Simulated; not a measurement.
# What PBE and HSE06 cost for GdTiSi

The system is a crystal of composition GdTiSi. A run at the HSE06 level (6 atoms, 6×6×4 k mesh) took 7.8 min, on 4 threads of an Arm Neoverse V1, building on an earlier run. Every run below took under ten minutes.

Starting cell: 6 atoms, space group P4/nmm, edges of 4.059, 4.059 and 7.665 Å, angles of 90°, 21.05 Å³ per atom. Relaxations of cell and atoms, run with an electronic-structure code. Further output: populations. Settings: spin-polarised.

| Method | Basis | k mesh | Relaxed volume (Å³/atom) | Gap (eV) | Net moment (μB) | Wall time | Hardware |
| --- | --- | --- | --- | --- | --- | --- | --- |
| PBE | PAW, 420 eV | 8×8×4 | 20.93 | none | 14.21 | 99 s | 4 threads, Intel Xeon Platinum 8375C (Ice Lake) |
| PBEsol | PAW, 420 eV | 6×6×4 | 20.18 | none | 14.54 | 30 s | 8 threads, Arm Neoverse V1 |
| r²SCAN | PAW, 500 eV | 6×6×4 | 20.99 | none | 13.33 | 64 s | 8 threads, Arm Neoverse V2 |

No ratio to PBE is drawn for r²SCAN, since the runs differ in hardware and settings.

Another cell: 6 atoms, space group P4/nmm, edges of 4.061, 4.061 and 7.641 Å, angles of 90°, 21.00 Å³ per atom. Single points with forces, stress and populations, computed with an electronic-structure code. Settings: plane waves to 420 eV with PAW; a 6×6×4 k mesh. Each one ran with 4 threads of an Arm Neoverse V1.

| Method | Gap (eV) | Pressure (GPa) | Largest force (eV/Å) | Net moment (μB) | Wall time | Notes |
| --- | --- | --- | --- | --- | --- | --- |
| PBE+U | none | 2.4 | 0.309 | – | 18 s | U = 6 eV on Gd; no spin polarisation |
| HSE06 | none | 0.2 | 0.194 | 13.11 | 7.8 min | spin-polarised; started from an earlier run; also fields on a grid |

No ratio is drawn from the two times, since the runs differ in settings.

The HSE06 run was launched with `dft run input.yaml --threads 4 --pin off --max-ram 8192MiB --backend cpu --events-out ev --progress --plain --runs-dir out`.

Times are wall-clock times, each measured once on a host shared with other jobs, which makes it rough. The program was a development build of December 2026, and later builds may differ in speed. With spin, its times can include a search for a lower state. Some runs may not have reached the lowest state. Results belong to these settings; their convergence is not shown here.
